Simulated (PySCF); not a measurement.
# Timings for EuO4: BLYP, ωB97X and more

EuO4 has 5 atoms, and is taken here with a charge of −1 and with spin multiplicity 1. A run at the ωB97X level (89 basis functions) finished in 5.6 s in PySCF, on 2 threads of an AMD EPYC 7R43 (Zen 3), building on an earlier run.

Neighbour distances: Eu–O 2.18 Å, O–O 1.52 Å. Single points with forces, computed with PySCF 2.14.0. Settings: Eu lcecp-1-SVP with ECP52, O def2-SVP (89 functions); density fitting; 6 f electrons in the core, outside the multiplicity; started from an earlier run. Each run used 2 threads of an AMD EPYC 7R43 (Zen 3).
- BLYP: 5.2 s; energy −335.91014 hartree, HOMO–LUMO gap 0.94 eV
- r²SCAN: 6.1 s; energy −335.81940 hartree, HOMO–LUMO gap 1.64 eV
- HF: 2.5 s; energy −333.97528 hartree, HOMO–LUMO gap 9.16 eV
- ωB97X: 5.6 s; energy −335.85308 hartree, HOMO–LUMO gap 7.09 eV

No ratio to BLYP is drawn for r²SCAN or ωB97X, because of a start from an earlier run. The highest filled level lies above zero in at least one run, where the extra charge is then held only by the finite basis.

The ωB97X run was launched with `OMP_NUM_THREADS=2 python run.py`.

Times are wall-clock times, each measured once on a shared host, where other jobs can slow it. The results hold for the settings shown, and need not be converged.
